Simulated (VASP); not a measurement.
# KB at 3 levels of theory: results, times and hardware

The system is a crystal of composition KB. A run at the r²SCAN level (2 atoms, 6×6×6 k mesh) finished in 61 s in VASP, with 1 MPI rank on an AMD EPYC 9R14 (Zen 4).

Cell: 2 atoms, space group Fm-3m, edges of 4.455 Å, angles of 60°, 31.27 Å³ per atom. Single points, computed with VASP 6.6.1. Settings: no spin polarisation.

| Method | Basis | k mesh | Gap (eV) | Pressure (GPa) | Wall time | Hardware | Notes |
| --- | --- | --- | --- | --- | --- | --- | --- |
| LDA | PAW (B, K_sv), 500 eV | 14×14×14 | none | −1.9 | 27 s | 1 MPI rank, Intel Xeon Platinum 8375C (Ice Lake) |  |
| PBE | PAW (B, K_sv), 500 eV | 6×6×6 | none | 0.0 | 6.2 s | 1 MPI rank, Intel Xeon Platinum 8488C (Sapphire Rapids) |  |
| r²SCAN | PAW (B, K_sv), 550 eV | 6×6×6 | none | −0.1 | 61 s | 1 MPI rank, AMD EPYC 9R14 (Zen 4) | also fields on a grid |

No ratio to PBE is drawn for r²SCAN, since the runs differ in hardware and settings. The time of r²SCAN includes a first step with PBE, which took 9.4 s.

Each step of the r²SCAN run was launched with `mpirun -np 1 vasp_std > vasp.out`.

Each time is the wall time of a single run on a host shared with other jobs, which makes it rough. The results hold for the settings shown, and need not be converged.
